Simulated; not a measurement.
# MgTl: results and run times by method

The system is a periodic cell of composition MgTl. A run at the r²SCAN level (4 atoms, 8×10×8 k mesh) needed 49 s, on 1 thread of an Intel Xeon Platinum 8259CL (Cascade Lake). Every run below took under five minutes.

Cell: 4 atoms, edges of 5.188, 3.725 and 5.190 Å, angles of 90°, 25.08 Å³ per atom. Single points with forces and stress, computed with an electronic-structure code. Settings: an 8×10×8 k mesh; no spin polarisation. Each one ran with 1 thread of an Intel Xeon Platinum 8259CL (Cascade Lake).
- PBE (plane waves to 420 eV with PAW; also bands on a path, DOS, Bader charges, populations and fields on a grid): 1.7 min; no gap, pressure 0.0 GPa
- r²SCAN (plane waves to 500 eV with PAW): 49 s; no gap, pressure −1.7 GPa

No cost ratio is given, since the runs differ in settings.

The r²SCAN run was launched with `dft run input.yaml --threads 1 --pin off --max-ram 2560MiB --backend cpu --events-out ev --progress --plain --runs-dir out`.

Times are wall-clock times, each measured once on a host shared with other jobs, which makes it rough. The program was a development build of December 2026, and later builds may differ in speed. The results hold for the settings shown, and need not be converged.
